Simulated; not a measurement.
# How long does r²SCAN take for Sr2Ag?

The system is a crystal of composition Sr2Ag. A relaxation of cell and atoms at the r²SCAN level (6 atoms, 8×8×8 k mesh) finished in 3.9 min, on 1 thread of an Arm Neoverse V1. Every run below took under five minutes.

Starting cell: 6 atoms, space group Fd-3m, edges of 6.176 Å, angles of 60°, 27.76 Å³ per atom. Relaxation of cell and atoms, computed with an electronic-structure code. Settings: plane waves to 500 eV with PAW; an 8×8×8 k mesh; no spin polarisation. r²SCAN took 3.9 min on 1 thread of an Arm Neoverse V1. Result: relaxed volume 43.27 Å³/atom, no gap.

Starting cell: 6 atoms, space group Fd-3m, edges of 6.137 Å, angles of 60°, 27.24 Å³ per atom. Relaxation of cell and atoms, run with an electronic-structure code. Settings: plane waves to 420 eV with PAW; an 8×8×8 k mesh; no spin polarisation. PBEsol took 65 s on 1 thread of an Intel Xeon 6975P-C (Granite Rapids). Result: relaxed volume 39.60 Å³/atom, no gap.

The r²SCAN run was launched with `dft run input.yaml --threads 1 --pin off --max-ram 2560MiB --backend cpu --events-out ev --progress --plain --runs-dir out`.

Times are wall-clock times, each measured once on a host shared with other jobs, which makes it rough. The times of the program are those of a development build of December 2026. The results hold for the settings shown, and need not be converged.
